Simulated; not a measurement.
# How long does r²SCAN take for CdTlBr3?

The system is a crystal of composition CdTlBr3. A run at the r²SCAN level (5 atoms, 6×6×4 k mesh) took 72 s, on 1 thread of an Intel Xeon Platinum 8259CL (Cascade Lake), building on an earlier run.

Cell: 5 atoms, space group Pm, edges of 5.270, 4.464 and 8.449 Å, angles of 90°, 107.8° and 90°, 37.85 Å³ per atom. Single points, computed with an electronic-structure code. Settings: a 6×6×4 k mesh; no spin polarisation; started from an earlier run. Each one ran with 1 thread of an Intel Xeon Platinum 8259CL (Cascade Lake).

| Method | Basis | Gap (eV) | Wall time | Notes |
| --- | --- | --- | --- | --- |
| PBE | PAW, 420 eV | 3.00 | 2.4 min | also bands on a path |
| r²SCAN | PAW, 500 eV | 3.47 | 72 s | also analysis of states |

No cost ratio is given, since the runs differ in settings.

The r²SCAN run was launched with `dft run input.yaml --threads 1 --pin off --max-ram 2560MiB --backend cpu --events-out ev --progress --plain --runs-dir out`.

Times are wall-clock times, each measured once on a shared host, where other jobs can slow it. The program was a development build of December 2026, and later builds may differ in speed. Gaps are read on the k mesh, which can miss the band edges. Results belong to these settings; their convergence is not shown here.
